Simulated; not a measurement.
# The cost of calculations on C5H2FNSe

C5H2FNSe (SMILES N#Cc1c[se]cc1F) has 10 atoms, and is taken here as neutral and with spin multiplicity 1. A run at the CCSD(T)/def2-SVP level (140 basis functions) needed 89 s, on 2 threads of an Arm Neoverse V1. Every run below took under five minutes.

Neighbour distances include: C–Se 1.84 to 1.85 Å, C–F 1.32 Å, C–N 1.16 Å, C–C 1.36 to 1.44 Å. Single points, run with an electronic-structure code. Hardware for each run: 2 threads of an Arm Neoverse V1.

| Method | Basis | Energy (hartree) | Correlation energy (hartree) | Wall time | Notes |
| --- | --- | --- | --- | --- | --- |
| MP2 | def2-TZVPP (293 functions) | −2745.79429 | −1.47452 | 22 s | 16 frozen orbitals |
| CCSD(T) | def2-SVP (140 functions) | −2744.89235 | −1.27469 | 89 s | 16 frozen orbitals |

No ratio is drawn from the two times, since the runs differ in settings.

Another geometry was used too. Neighbour distances include: C–Se 1.84 to 1.85 Å, C–F 1.34 Å, C–N 1.15 Å, C–C 1.36 to 1.43 Å. Single point, run with an electronic-structure code. Settings: def2-SVP (140 functions); no search from other starts. r²SCAN-D4 took 5.1 s on 2 threads of an Arm Neoverse V1. Result: energy −2747.09767 hartree, HOMO–LUMO gap 4.20 eV.

The CCSD(T)/def2-SVP run was launched with `dft run input.yaml --threads 2 --pin off --max-ram 5220MiB --events-out events.jsonl --progress --plain --runs-dir runs`.

Times are wall-clock times, each measured once on a shared host, where other jobs can slow it. The times of the program are those of a development build of December 2026. Unless noted, its times include a search for a lower state from other starts. The results hold for the settings shown, and need not be converged.
